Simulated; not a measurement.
# BeGa48N48: results and run times by method

The system is a supercell of composition BeGa48N48. A run at the HSE06 level (97 atoms, 1×1×1 shifted k mesh) took 55 s, on one NVIDIA GB300 GPU and 8 threads of an Arm Neoverse V2. Every run below took under a minute.

Cell: 97 atoms, edges of 9.548, 11.025 and 10.371 Å, angles of 90°, 11.26 Å³ per atom. Single point with forces, populations and analysis of states, run with an electronic-structure code. Settings: plane waves to 420 eV with PAW; a 1×1×1 shifted k mesh; no spin polarisation; symmetry off. HSE06 took 55 s on one NVIDIA GB300 GPU and 8 threads of an Arm Neoverse V2. Result: gap 0.94 eV, largest force 0.128 eV/Å.

At one k point in this cell, the results of HSE06 may be off.

Starting cell: 97 atoms, edges of 9.548, 11.025 and 10.371 Å, angles of 90°, 11.26 Å³ per atom. Its atoms' positions may differ from those above. Relaxation of the atoms, run with an electronic-structure code. Further output: populations. Settings: plane waves to 420 eV with PAW; a 1×1×1 shifted k mesh; no spin polarisation; symmetry off. PBEsol took 15 s on one NVIDIA GB300 GPU and 8 threads of an Arm Neoverse V2. Result: gap 0.74 eV.

The HSE06 run was launched with `dft run in.yaml --threads 8 --pin off --max-ram 118750MiB --runs-dir r --events-out ev --progress --plain --backend cuda --devices 0,`.

Each time is the wall time of a single run on a host shared with other jobs, which makes it rough. Other jobs may have used the GPU too. The program was a development build of December 2026, and later builds may differ in speed. Gaps lie between the cell's highest filled and lowest empty level on the k mesh. Results belong to these settings; their convergence is not shown here.
